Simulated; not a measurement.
# CHBTe: results and run times by method

CHBTe (SMILES B1=C[Te]1) has 4 atoms, and is taken here as neutral and with spin multiplicity 3, which need not be its ground state. A run at the CCSD(T)/def2-TZVPP level (126 basis functions) needed 3.0 min, on 1 thread of an Intel Xeon at 2.5 GHz (Skylake/Cascade Lake). Every run below took under five minutes.

Neighbour distances: C–Te 2.19 Å, B–Te 2.18 Å, B–C 1.40 Å, C–H 1.07 Å. Single points, run with an electronic-structure code. Settings: unrestricted. Hardware for each run: 1 thread of an Intel Xeon at 2.5 GHz (Skylake/Cascade Lake).
- r²SCAN-D4 (def2-SVP, 59 functions; no search from other starts; core potential): 4.8 s; energy −331.46523 hartree
- HF (STO-3G, 38 functions): 4.5 s; energy −6609.33601 hartree

No ratio is drawn from the two times, since the runs differ in settings.

Another geometry was used too. Neighbour distances: C–Te 2.24 Å, B–Te 2.23 Å, B–C 1.41 Å, C–H 1.09 Å. Single point, run with an electronic-structure code. Settings: def2-TZVPP (126 functions); unrestricted; core potential. CCSD(T) (6 frozen orbitals) took 3.0 min on 1 thread of an Intel Xeon at 2.5 GHz (Skylake/Cascade Lake). Result: energy −330.73812 hartree, correlation energy −0.69815 hartree.

The CCSD(T)/def2-TZVPP run was launched with `dft run input.yaml --threads 1 --pin off --max-ram 2610MiB --events-out events.jsonl --progress --plain --runs-dir runs`.

Times are wall-clock times, each measured once on a host shared with other jobs, which makes it rough. The program was a development build of December 2026, and later builds may differ in speed. Unless noted, its times include a search for a lower state from other starts. The results hold for the settings shown, and need not be converged.
